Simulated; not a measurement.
# How long does RPA@PBE take for Mo4Si2?

Mo4Si2 has 6 atoms, and is taken here with a charge of +1 and with spin multiplicity 2. A run at the RPA@PBE/def2-TZVP level (234 basis functions) finished in 17 s, on 4 threads of an Intel Xeon Platinum 8259CL (Cascade Lake), building on an earlier run.

Neighbour distances: Mo–Mo 2.24 to 3.02 Å, Mo–Si 2.41 to 2.51 Å. Single points, computed with an electronic-structure code. Settings: def2-TZVP (234 functions); unrestricted; no search from other starts; core potential; started from an earlier run. Each one ran with 4 threads of an Intel Xeon Platinum 8259CL (Cascade Lake).

| Method | Energy (hartree) | Correlation energy (hartree) | Wall time | Notes |
| --- | --- | --- | --- | --- |
| PBE-D4 | −851.53102 | – | 9.0 s |  |
| revPBE-D4 | −851.82916 | – | 9.0 s |  |
| r²SCAN-D4 | −851.72792 | – | 23 s |  |
| PBE0-D4 | −851.32390 | – | 45 s | also forces |
| ωB97M-V | −851.11256 | – | 78 s |  |
| MP2 | −849.52217 | −1.95893 | 21 s | 10 frozen orbitals |
| RPA@PBE | −850.26754 | −2.92968 | 17 s | 10 frozen orbitals |

No ratio to PBE-D4 is drawn for the higher levels, because of different settings or a start from an earlier run. ⟨S²⟩ of the unrestricted determinant reaches 6.09, against 0.75 for a pure spin state.

The RPA@PBE run was launched with `dft run in.yaml --threads 4 --pin off --events-out ev --progress --plain --max-ram 4787MiB`.

Each time is the wall time of a single run on a host shared with other jobs, which makes it rough. The program was a development build of December 2026, and later builds may differ in speed. The results hold for the settings shown, and need not be converged.
